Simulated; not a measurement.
How long does CCSD(T) take for CH4InNO2?

CH4InNO2 (SMILES N=C(O)[O][InH2]) has 9 atoms, and is taken here as neutral and with spin multiplicity 1. A run at the CCSD(T)/def2-TZVPP level (230 basis functions) finished in 2.9 s, on one NVIDIA H100 GPU and 2 threads of an AMD EPYC 7R13 (Zen 3). Every run below took under a minute.

Neighbour distances include: In–O 2.02 Å, C–O 1.32 to 1.34 Å, C–N 1.27 Å, In–H 1.70 Å. Single points, run with an electronic-structure code. Settings: core potential.

Method      Basis                       Energy (hartree)  Correlation energy (hartree)  HOMO–LUMO gap (eV)  Dipole (D)  Wall time  Hardware                                            Notes
LDA         def2-TZVPP (230 functions)  −433.76379        –                             2.81                –           1.9 s      2 threads, AMD EPYC 7R13 (Zen 3)
revPBE-D4   def2-TZVPP (230 functions)  −435.94706        –                             2.88                –           3.2 s      2 threads, AMD EPYC 7R13 (Zen 3)
B97M-V      def2-TZVPP (230 functions)  −435.90387        –                             3.13                –           10 s       2 threads, AMD EPYC 7R13 (Zen 3)
r²SCAN-D4   def2-TZVPP (230 functions)  −435.90125        –                             3.39                3.81        6.0 s      2 threads, AMD EPYC 7R13 (Zen 3)                    also forces
HSE06-D4    def2-TZVPP (230 functions)  −435.67443        –                             4.14                –           3.7 s      2 threads, AMD EPYC 7R13 (Zen 3)
PBE0-D4     def2-TZVPP (230 functions)  −435.68763        –                             4.90                –           3.7 s      2 threads, AMD EPYC 7R13 (Zen 3)
r²SCAN0-D4  def2-TZVPP (230 functions)  −435.82769        –                             5.27                –           6.0 s      2 threads, AMD EPYC 7R13 (Zen 3)
B2PLYP      def2-TZVPP (230 functions)  −435.56492        –                             –                   –           7.5 s      2 threads, AMD EPYC 7R13 (Zen 3)                    8 frozen orbitals
MP2         def2-QZVPP (430 functions)  −435.07042        −1.36874                      –                   –           2.8 s      1 × NVIDIA H100 + 2 threads, AMD EPYC 7R13 (Zen 3)  8 frozen orbitals
RPA@PBE     def2-TZVPP (230 functions)  −435.30673        −1.69440                      –                   –           8.0 s      2 threads, AMD EPYC 7R13 (Zen 3)                    8 frozen orbitals
CCSD(T)     def2-TZVPP (230 functions)  −434.85883        −1.17030                      –                   –           2.9 s      1 × NVIDIA H100 + 2 threads, AMD EPYC 7R13 (Zen 3)  8 frozen orbitals

At the same numerical settings on the same kind of machine, PBE0-D4/def2-TZVPP took about 2.0 times as long as LDA/def2-TZVPP, B2PLYP/def2-TZVPP about 4.0 times and RPA@PBE/def2-TZVPP about 4.3 times. No ratio to LDA/def2-TZVPP is drawn for r²SCAN-D4/def2-TZVPP, MP2/def2-QZVPP or CCSD(T)/def2-TZVPP, since the runs differ in hardware or settings.

The CCSD(T)/def2-TZVPP run was launched with:
    dft run in.yaml --threads 2 --pin off --events-out ev --progress --plain --max-ram 22528MiB --backend cuda --devices 0, --max-vram 18GiB

Each time is the wall time of a single run on a host shared with other jobs, which makes it rough. Other jobs may have used the GPU too. The times of the program are those of a development build of December 2026. Unless noted, its times include a search for a lower state from other starts. Results belong to these settings; their convergence is not shown here.
